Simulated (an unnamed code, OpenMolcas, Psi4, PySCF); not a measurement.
# How long does CCSD(T) take for SiH2O2F?

SiH2O2F has 6 atoms, and is taken here with a charge of −1 and with spin multiplicity 1. A run at the CCSD(T)/aug-cc-pVDZ level (114 basis functions) finished in 78 s in PySCF, on 1 thread of an Intel Xeon at 2.7 GHz.

Neighbour distances: Si–F 1.71 Å, Si–O 1.74 to 1.76 Å, O–H 0.96 to 0.97 Å. Single points, run with the unnamed code. Settings: def2-TZVP (142 functions). Each run used 1 thread of an AMD EPYC 9R45 (Zen 5).

| Method | Energy (hartree) | Correlation energy (hartree) | Notes |
| --- | --- | --- | --- |
| PBE | −540.87723 | – |  |
| SVWN5 | −538.43158 | – |  |
| r²SCAN | −541.13624 | – |  |
| HF | −539.52589 | – |  |
| B3LYP | −541.30109 | – |  |
| PBE0-D4 | −540.90085 | – |  |
| ωB97M-V | −541.19710 | – |  |
| B2PLYP | −541.01118 | – | 8 frozen orbitals |
| MP2 | −540.38185 | −0.85596 | 8 frozen orbitals |
| RPA@PBE | −540.77309 | −1.30079 | 8 frozen orbitals |

Another geometry was used too. Neighbour distances: Si–F 1.59 Å, Si–O 1.63 to 1.64 Å, O–H 0.96 Å. Single points, run with PySCF 2.14.0. Settings: aug-cc-pVDZ (114 functions). Each one ran with 1 thread of an Intel Xeon at 2.7 GHz.

| Method | Energy (hartree) | Correlation energy (hartree) | HOMO–LUMO gap (eV) | Wall time | Notes |
| --- | --- | --- | --- | --- | --- |
| PBE | −540.75192 | – | 1.42 | 28 s |  |
| r²SCAN | −541.00892 | – | 1.64 | 49 s |  |
| PBE0 | −540.77386 | – | 2.48 | 25 s |  |
| B2PLYP | −540.84703 | – | – | 29 s | 8 frozen orbitals |
| CCSD(T) | −540.16162 | −0.75860 | – | 78 s | 8 frozen orbitals |

On like hardware and at like settings, PBE0 took about 0.89 times as long as PBE, B2PLYP about as long and CCSD(T) about 2.8 times. A ratio under one can come from fewer iterations or a quieter host. The highest filled level lies above zero in at least one run, where the extra charge is then held only by the finite basis.

The geometry is the same as just above. Single points, computed with Psi4 1.11. Settings: aug-cc-pVDZ (114 functions).

| Method | Energy (hartree) | Correlation energy (hartree) | HOMO–LUMO gap (eV) | Hardware | Notes |
| --- | --- | --- | --- | --- | --- |
| revPBE | −541.00208 | – | 1.38 | 1 thread, AMD EPYC 9R45 (Zen 5) |  |
| M06-L | −541.09841 | – | 1.80 | 1 thread, AMD EPYC 9R45 (Zen 5) |  |
| HF | −539.40302 | – | 5.20 | 1 thread, Intel Xeon 6975P-C (Granite Rapids) | also forces |
| HSE06 | −540.81214 | – | 1.85 | 1 thread, AMD EPYC 9R45 (Zen 5) |  |
| DSD-PBEP86 | −540.46229 | – | – | 1 thread, Intel Xeon 6975P-C (Granite Rapids) | 8 frozen orbitals; density fitting for correlation |
| MP2 | −540.12517 | −0.72214 | – | 1 thread, Intel Xeon 6975P-C (Granite Rapids) | 8 frozen orbitals |
| MP3 | −540.12856 | −0.72554 | – | 1 thread, Intel Xeon 6975P-C (Granite Rapids) | 8 frozen orbitals |

The highest filled level lies above zero in at least one run, where the extra charge is then held only by the finite basis.

The geometry is the same as just above. Single points, computed with OpenMolcas 26.06. Settings: aug-cc-pVDZ (114 functions). Each run used 1 thread of an Arm Neoverse V1.

| Method | Energy (hartree) | Correlation energy (hartree) | HOMO–LUMO gap (eV) | Notes |
| --- | --- | --- | --- | --- |
| PBE | −540.75192 | – | 1.42 |  |
| r²SCAN | −541.00892 | – | 1.65 |  |
| HF | −539.40302 | – | 5.20 |  |
| PBE0 | −540.77386 | – | 2.48 |  |
| B2PLYP | −540.84703 | – | – | 8 frozen orbitals |
| MP2 | −540.12517 | −0.72214 | – | 8 frozen orbitals |
| CCSD(T) | −540.16162 | −0.75860 | – | 8 frozen orbitals; Cholesky decomposition |

The highest filled level lies above zero in at least one run, where the extra charge is then held only by the finite basis.

The CCSD(T)/aug-cc-pVDZ (PySCF) run was launched with `OMP_NUM_THREADS=1 python input.py`.

Each time is the wall time of a single run on a host shared with other jobs, which makes it rough. The unnamed code was a development build of December 2026. The results hold for the settings shown, and need not be converged.
